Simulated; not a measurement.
# The cost of calculations on AlBSiH5Cl

AlBSiH5Cl (SMILES B[SiH+][AlH2-][Cl]) has 9 atoms, and is taken here as neutral and with spin multiplicity 1. A run at the r²SCAN-D4/def2-SVP level (93 basis functions) took 1.6 s, on 2 threads of an Intel Xeon Platinum 8259CL (Cascade Lake).

Neighbour distances include: Al–Cl 2.05 Å, Al–Si 2.55 Å, B–Si 1.93 Å, Si–H 1.49 Å. Single points, run with an electronic-structure code. Each run used 2 threads of an Intel Xeon Platinum 8259CL (Cascade Lake).
- r²SCAN-D4 (def2-SVP, 93 functions; no search from other starts): 1.6 s; energy −1019.49506 hartree, HOMO–LUMO gap 1.78 eV
- HF (STO-3G, 37 functions): 0.22 s; energy −1006.48400 hartree

No ratio is drawn from the two times, since the runs differ in settings.

The r²SCAN-D4/def2-SVP run was launched with `dft run input.yaml --threads 2 --pin off --max-ram 4350MiB --events-out events.jsonl --progress --plain --runs-dir runs`.

Each time is the wall time of a single run on a shared host, where other jobs can slow it. The program was a development build of December 2026, and later builds may differ in speed. Unless noted, its times include a search for a lower state from other starts. Results belong to these settings; their convergence is not shown here.
